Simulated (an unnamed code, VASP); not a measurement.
# Timings for HfF2: r²SCAN

The system is a crystal of composition HfF2. A relaxation of cell and atoms at the r²SCAN level (6 atoms, 4×4×6 k mesh) needed 2.6 min in the unnamed code, on 1 thread of an Arm Neoverse V2.

Starting cell: 6 atoms, space group P4_2/mnm, edges of 4.655, 4.655 and 3.098 Å, angles of 90°, 11.19 Å³ per atom. Relaxation of cell and atoms, computed with the unnamed code. Settings: plane waves to 500 eV with PAW; a 4×4×6 k mesh; no spin polarisation. r²SCAN took 2.6 min on 1 thread of an Arm Neoverse V2. Result: relaxed volume 14.56 Å³/atom, no gap.

Starting cell: 6 atoms, space group P4_2/mnm, edges of 5.741, 5.741 and 2.748 Å, angles of 90°, 15.09 Å³ per atom. Relaxation of cell and atoms, run with VASP 6.6.1. Settings: plane waves to 600 eV with PAW (F, Hf_pv); a 6×6×14 k mesh; no spin polarisation; PBE. Result: relaxed volume 14.87 Å³/atom, no gap.

A busy host probably lengthened the run of PBE.

The r²SCAN run was launched with `dft run input.yaml --threads 1 --pin off --max-ram 2560MiB --backend cpu --events-out ev --progress --plain --runs-dir out`.

Each time is the wall time of a single run on a shared host, where other jobs can slow it. The unnamed code was a development build of December 2026, and later builds may differ in speed. The results hold for the settings shown, and need not be converged.
